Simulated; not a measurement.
# C6Nb at 2 levels of theory: results, times and hardware

C6Nb has 7 atoms, and is taken here with a charge of −1 and with spin multiplicity 1. A run at the PBE0-D4/def2-TZVPD level (262 basis functions) finished in 38 s, on 4 threads of an Arm Neoverse V2.

Neighbour distances: Nb–C 1.98 to 2.94 Å, C–C 1.29 to 1.37 Å. Single points, computed with an electronic-structure code. Settings: def2-TZVPD (262 functions); no search from other starts; core potential. Hardware for each run: 4 threads of an Arm Neoverse V2.

| Method | Energy (hartree) | HOMO–LUMO gap (eV) | Wall time | Notes |
| --- | --- | --- | --- | --- |
| r²SCAN-D4 | −285.28968 | 0.04 | 17 s | started from an earlier run |
| PBE0-D4 | −285.08310 | 0.94 | 38 s |  |

No ratio is drawn from the two times, since the runs differ in settings. The highest filled level lies above zero in at least one run, where the extra charge is then held only by the finite basis.

The PBE0-D4 run was launched with `dft run in.yaml --threads 4 --pin off --events-out ev --progress --plain --max-ram 4787MiB`.

Each time is the wall time of a single run on a shared host, where other jobs can slow it. The times of the program are those of a development build of December 2026. The results hold for the settings shown, and need not be converged.
